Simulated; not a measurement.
# What PBE and CCSD(T) cost for BSiHO

BSiHO has 4 atoms, and is taken here as neutral and with spin multiplicity 1. A run at the CCSD(T)/def2-TZVPP level (118 basis functions) finished in 2.4 s, on 2 threads of an Arm Neoverse V1. Every run below took under ten seconds.

Neighbour distances: Si–O 1.69 Å, B–O 1.29 Å, Si–H 1.53 Å. Single points, computed with an electronic-structure code. Settings: def2-TZVPP (118 functions). Each one ran with 2 threads of an Arm Neoverse V1.

| Method | Energy (hartree) | Correlation energy (hartree) | HOMO–LUMO gap (eV) | Wall time | Notes |
| --- | --- | --- | --- | --- | --- |
| PBE-D4 | −389.89180 | – | – | 1.7 s |  |
| r²SCAN-D4 | −390.07263 | – | – | 1.6 s |  |
| B3LYP-D4 | −390.19580 | – | – | 0.95 s |  |
| PBE0-D4 | −389.91963 | – | 3.54 | 0.90 s |  |
| ωB97M-V | −390.12398 | – | – | 3.3 s |  |
| CCSD(T) | −389.52516 | −0.44283 | – | 2.4 s | 7 frozen orbitals |

With matching settings and hardware, r²SCAN-D4 took about as long as PBE-D4, ωB97M-V about 1.9 times as long and CCSD(T) about 1.4 times as long. No ratio to PBE-D4 is drawn for B3LYP-D4 or PBE0-D4, because of a very short run.

The CCSD(T) run was launched with `dft run in.yaml --threads 2 --pin off --events-out ev --progress --plain --max-ram 4352MiB`.

Times are wall-clock times, each measured once on a host shared with other jobs, which makes it rough. The program was a development build of December 2026, and later builds may differ in speed. Unless noted, its times include a search for a lower state from other starts. Results belong to these settings; their convergence is not shown here.
